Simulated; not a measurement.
# The cost of calculations on KBi2

KBi2 has 3 atoms, and is taken here as neutral and with spin multiplicity 4, which need not be its ground state. A run at the CCSD(T)/def2-TZVPP level (133 basis functions) finished in 36 s, on 4 threads of an Intel Xeon at 2.7 GHz, building on an earlier run.

Neighbour distances: Bi–Bi 2.98 Å, K–Bi 3.52 Å. Single points, run with an electronic-structure code. Settings: unrestricted; no search from other starts; core potential; started from an earlier run. Each one ran with 4 threads of an Intel Xeon at 2.7 GHz.

| Method | Basis | Energy (hartree) | Correlation energy (hartree) | Wall time | Notes |
| --- | --- | --- | --- | --- | --- |
| PBE-D4 | def2-TZVP (133 functions) | −1029.08276 | – | 2.8 s |  |
| r²SCAN-D4 | def2-TZVP (133 functions) | −1029.41067 | – | 5.5 s |  |
| B3LYP-D4 | def2-TZVP (133 functions) | −1029.40771 | – | 4.0 s |  |
| HSE06-D4 | def2-TZVP (133 functions) | −1029.07178 | – | 4.0 s |  |
| PBE0-D4 | def2-TZVP (133 functions) | −1029.08079 | – | 4.1 s |  |
| PBE-QIDH | def2-TZVP (133 functions) | −1028.53016 | – | 7.0 s | 13 frozen orbitals |
| MP2 | def2-TZVP (133 functions) | −1027.32686 | −0.97527 | 6.0 s | 13 frozen orbitals |
| RPA@PBE | def2-TZVP (133 functions) | −1027.57401 | −1.25786 | 6.5 s | 13 frozen orbitals |
| CCSD(T) | def2-TZVPP (133 functions) | −1027.30166 | −0.95007 | 36 s | 13 frozen orbitals |

No ratio to PBE-D4/def2-TZVP is drawn for the higher levels, because of different settings or a start from an earlier run.

The CCSD(T)/def2-TZVPP run was launched with `dft run in.yaml --threads 4 --pin off --events-out ev --progress --plain --max-ram 3916MiB`.

Each time is the wall time of a single run on a shared host, where other jobs can slow it. The program was a development build of December 2026, and later builds may differ in speed. Results belong to these settings; their convergence is not shown here.
